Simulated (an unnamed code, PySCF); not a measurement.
# C4H8O4 at 5 levels of theory: results, times and hardware

C4H8O4 (SMILES COCOCC(=O)O) has 16 atoms, and is taken here as neutral and with spin multiplicity 1. A run at the CCSD(T)/def2-SVP level (152 basis functions) needed 59 s in the unnamed code, on 4 threads of an Arm Neoverse V1.

Neighbour distances: C–O 1.20 to 1.41 Å, C–C 1.52 Å, O–H 0.97 Å, C–H 1.09 to 1.11 Å. NMR calculations, computed with PySCF 2.14.0 (with in-house routines). Settings: density fitting. Each one ran with 1 thread of an Arm Neoverse V1.

| Method | Basis | Mean C shielding (ppm) | Mean H shielding (ppm) | HOMO–LUMO gap (eV) | Notes |
| --- | --- | --- | --- | --- | --- |
| KT2 | cc-pVDZ (152 functions) | 106.9 | 27.37 | 5.18 | also field gradients |
| PBE0 | 6-31++G** (192 functions) | 104.8 | 27.29 | 7.38 |  |

Another geometry was used too. Neighbour distances: C–O 1.20 to 1.41 Å, C–C 1.52 Å, O–H 0.97 Å, C–H 1.10 to 1.11 Å. Single points, run with the unnamed code. Hardware for each run: 4 threads of an Arm Neoverse V1.

| Method | Basis | Energy (hartree) | Correlation energy (hartree) | Wall time | Notes |
| --- | --- | --- | --- | --- | --- |
| MP2 | def2-TZVPP (360 functions) | −457.36782 | −1.60254 | 11 s | 8 frozen orbitals |
| CCSD(T) | def2-SVP (152 functions) | −456.59370 | −1.36827 | 59 s | 8 frozen orbitals |

No ratio is drawn from the two times, since the runs differ in settings.

Another geometry was used too. Neighbour distances: C–O 1.20 to 1.42 Å, C–C 1.53 Å, O–H 0.97 Å, C–H 1.09 to 1.10 Å. Single point, run with the unnamed code. Settings: def2-SVP (152 functions); no search from other starts. r²SCAN-D4 took 2.2 s on 4 threads of an Arm Neoverse V1. Result: energy −457.53992 hartree.

The CCSD(T)/def2-SVP run was launched with `dft run input.yaml --threads 4 --pin off --max-ram 7830MiB --events-out events.jsonl --progress --plain --runs-dir runs`.

Times are wall-clock times, each measured once on a shared host, where other jobs can slow it. The unnamed code was a development build of December 2026, and later builds may differ in speed. Unless noted, its times include a search for a lower state from other starts. The results hold for the settings shown, and need not be converged.
